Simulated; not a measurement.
# LiSiH2Se: results and run times by method

LiSiH2Se has 5 atoms, and is taken here as neutral and with spin multiplicity 2. A geometry optimisation at the PBE0-D4/def2-TZVP level (111 basis functions) finished in 2.0 min, on 2 threads of an Arm Neoverse V1. Every run below took under five minutes.

Neighbour distances at the start include: Si–Se 2.23 Å, Li–Se 2.43 Å, Li–Si 2.73 Å, Si–H 1.63 Å. Geometry optimisation, computed with an electronic-structure code. Settings: def2-TZVP (111 functions); unrestricted. PBE0-D4 took 2.0 min on 2 threads of an Arm Neoverse V1. Result: energy −2699.35330 hartree, dipole 5.25 D.

Neighbour distances at the start include: Si–Se 2.21 Å, Li–Se 2.33 Å, Li–Si 2.54 Å, Si–H 1.55 Å. Geometry optimisation, computed with an electronic-structure code. Settings: def2-SVP (69 functions); unrestricted. PBE-D4 took 35 s on 2 threads of an Arm Neoverse V1. Result: energy −2698.81328 hartree, dipole 3.17 D.

The PBE0-D4/def2-TZVP run was launched with `dft run in.yaml --threads 2 --pin off --events-out ev --progress --plain --max-ram 4352MiB`.

Each time is the wall time of a single run on a host shared with other jobs, which makes it rough. The program was a development build of December 2026, and later builds may differ in speed. Unless noted, its times include a search for a lower state from other starts. The results hold for the settings shown, and need not be converged.
